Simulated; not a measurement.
# How long does CCSD(T) take for GeSiH3ClF?

GeSiH3ClF (SMILES F[Si](Cl)[GeH3]) has 7 atoms, and is taken here as neutral and with spin multiplicity 2. A run at the CCSD(T)/def2-TZVPP level (205 basis functions) finished in 4.5 min, on 4 threads of an Arm Neoverse V2. Every run below took under five minutes.

Neighbour distances: Ge–Si 2.41 Å, Si–Cl 2.06 Å, Si–F 1.60 Å, Ge–H 1.53 to 1.54 Å. Single points, computed with an electronic-structure code. Settings: unrestricted. Hardware for each run: 4 threads of an Arm Neoverse V2.

| Method | Basis | Energy (hartree) | Correlation energy (hartree) | Dipole (D) | Wall time | Notes |
| --- | --- | --- | --- | --- | --- | --- |
| LDA | def2-TZVPP (205 functions) | −2922.02418 | – | – | 1.3 s |  |
| BLYP-D4 | def2-TZVPP (205 functions) | −2928.53495 | – | – | 2.3 s |  |
| B97M-V | def2-TZVPP (205 functions) | −2927.86540 | – | – | 11 s |  |
| r²SCAN-D4 | def2-TZVPP (205 functions) | −2928.38018 | – | 1.49 | 7.0 s | also forces |
| BHLYP-D4 | def2-TZVPP (205 functions) | −2928.43445 | – | – | 4.6 s |  |
| HSE06-D4 | def2-TZVPP (205 functions) | −2927.83833 | – | – | 4.4 s |  |
| PBE0-D4 | def2-TZVPP (205 functions) | −2927.85650 | – | – | 4.0 s |  |
| PBE-QIDH | def2-TZVPP (205 functions) | −2927.34130 | – | – | 5.0 s | 20 frozen orbitals |
| MP2 | def2-QZVPP (376 functions) | −2926.31419 | −1.11010 | – | 18 s | 20 frozen orbitals |
| RPA@PBE | def2-TZVPP (205 functions) | −2926.35175 | −1.29074 | – | 4.1 s | 20 frozen orbitals |
| CCSD(T) | def2-TZVPP (205 functions) | −2925.99489 | −0.86004 | – | 4.5 min | 20 frozen orbitals |

No ratio to LDA/def2-TZVPP is drawn for the higher levels, because of different settings or searches for a lower state.

The CCSD(T)/def2-TZVPP run was launched with `dft run in.yaml --threads 4 --pin off --events-out ev --progress --plain --max-ram 10444MiB`.

Times are wall-clock times, each measured once on a host shared with other jobs, which makes it rough. The program was a development build of December 2026, and later builds may differ in speed. Unless noted, its times include a search for a lower state from other starts. Results belong to these settings; their convergence is not shown here.
